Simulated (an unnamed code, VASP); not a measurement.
# How long does r²SCAN take for BaMnO3?

The system is a crystal of composition BaMnO3. A relaxation of cell and atoms at the r²SCAN level (5 atoms, 5×5×5 k mesh) took 67 s in the unnamed code, on 1 thread of an Arm Neoverse V2.

Starting cell: 5 atoms, space group R3m, edges of 4.016 Å, angles of 89.8°, 12.95 Å³ per atom. Relaxation of cell and atoms, run with the unnamed code. Further output: fields on a grid. Settings: plane waves to 500 eV with PAW; a 5×5×5 k mesh; no spin polarisation. r²SCAN took 67 s on 1 thread of an Arm Neoverse V2. Result: relaxed volume 11.56 Å³/atom, no gap.

Another cell: 10 atoms, space group R3m, edges of 5.687, 4.016 and 5.671 Å, angles of 90°, 90° and 89.8°, 12.95 Å³ per atom. Single point with forces, stress and fields on a grid, computed with VASP 6.6.1. Settings: plane waves to 600 eV with PAW (Ba_sv, Mn_pv, O); a 3×5×3 k mesh; no spin polarisation; symmetry off; PBE+U (U = 5.77 eV on Mn). Result: no gap, pressure −5.2 GPa, largest force 1.075 eV/Å.

The forces show that the atoms are well away from equilibrium.

The r²SCAN run was launched with `dft run input.yaml --threads 1 --pin off --max-ram 2560MiB --backend cpu --events-out ev --progress --plain --runs-dir out`.

Each time is the wall time of a single run on a host shared with other jobs, which makes it rough. The unnamed code was a development build of December 2026, and later builds may differ in speed. The results hold for the settings shown, and need not be converged.
